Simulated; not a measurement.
# What r²SCAN and CCSD(T) cost for CH2InN

CH2InN (SMILES [CH-]1[NH][In+]1) has 5 atoms, and is taken here as neutral and with spin multiplicity 1. A run at the CCSD(T)/def2-TZVPP level (140 basis functions) needed 60 s, on 1 thread of an Intel Xeon at 2.5 GHz (Skylake/Cascade Lake). Every run below took under five minutes.

Neighbour distances include: In–N 2.43 Å, In–C 2.34 Å, C–N 1.29 Å, N–H 1.04 Å. Single points, run with an electronic-structure code. Settings: core potential. Each one ran with 1 thread of an Intel Xeon at 2.5 GHz (Skylake/Cascade Lake).

| Method | Basis | Energy (hartree) | Correlation energy (hartree) | HOMO–LUMO gap (eV) | Dipole (D) | Wall time | Notes |
| --- | --- | --- | --- | --- | --- | --- | --- |
| PBE0 | def2-TZVPD (148 functions) | −284.08636 | – | 4.40 | 0.48 | 9.0 s | also forces |
| CCSD(T) | def2-TZVPP (140 functions) | −283.36012 | −0.66476 | – | – | 60 s | 6 frozen orbitals |

No ratio is drawn from the two times, since the runs differ in settings.

Another geometry was used too. Neighbour distances include: In–N 2.19 Å, In–C 2.70 Å, C–N 1.31 Å, N–H 1.02 Å. Single point, run with an electronic-structure code. Settings: def2-SVP (64 functions); no search from other starts; core potential. r²SCAN-D4 took 2.8 s on 1 thread of an Intel Xeon at 2.5 GHz (Skylake/Cascade Lake). Result: energy −284.07629 hartree.

The CCSD(T)/def2-TZVPP run was launched with `dft run input.yaml --threads 1 --pin off --max-ram 2610MiB --events-out events.jsonl --progress --plain --runs-dir runs`.

Times are wall-clock times, each measured once on a host shared with other jobs, which makes it rough. The program was a development build of December 2026, and later builds may differ in speed. Unless noted, its times include a search for a lower state from other starts. The results hold for the settings shown, and need not be converged.
